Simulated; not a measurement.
# What r²SCAN and CCSD(T) cost for C2H6AlF

C2H6AlF (SMILES C[CH2][AlH][F]) has 10 atoms, and is taken here as neutral and with spin multiplicity 1. A run at the CCSD(T)/def2-SVP level (90 basis functions) finished in 5.7 s, on 1 thread of an Arm Neoverse V2. Every run below took under ten seconds.

Neighbour distances include: Al–F 1.67 Å, Al–C 1.95 Å, C–C 1.53 Å, Al–H 1.58 Å. Single points, run with an electronic-structure code. Hardware for each run: 1 thread of an Arm Neoverse V2.

| Method | Basis | Energy (hartree) | Correlation energy (hartree) | HOMO–LUMO gap (eV) | Dipole (D) | Wall time | Notes |
| --- | --- | --- | --- | --- | --- | --- | --- |
| PBE0 | def2-TZVPD (211 functions) | −421.93681 | – | 6.92 | 1.98 | 9.3 s | also forces |
| MP2 | def2-TZVPP (219 functions) | −421.42967 | −0.68739 | – | – | 4.8 s | 8 frozen orbitals |
| CCSD(T) | def2-SVP (90 functions) | −421.03938 | −0.59684 | – | – | 5.7 s | 8 frozen orbitals |

No ratio to PBE0/def2-TZVPD is drawn for MP2/def2-TZVPP or CCSD(T)/def2-SVP, since the runs differ in settings.

Another geometry was used too. Neighbour distances include: Al–F 1.65 Å, Al–C 2.00 Å, C–C 1.54 Å, Al–H 1.53 Å. Single point, computed with an electronic-structure code. Settings: def2-SVP (90 functions); no search from other starts. r²SCAN-D4 took 2.1 s on 1 thread of an Arm Neoverse V2. Result: energy −421.82332 hartree.

The CCSD(T)/def2-SVP run was launched with `dft run input.yaml --threads 1 --pin off --max-ram 2610MiB --events-out events.jsonl --progress --plain --runs-dir runs`.

Times are wall-clock times, each measured once on a host shared with other jobs, which makes it rough. The times of the program are those of a development build of December 2026. Unless noted, its times include a search for a lower state from other starts. Results belong to these settings; their convergence is not shown here.
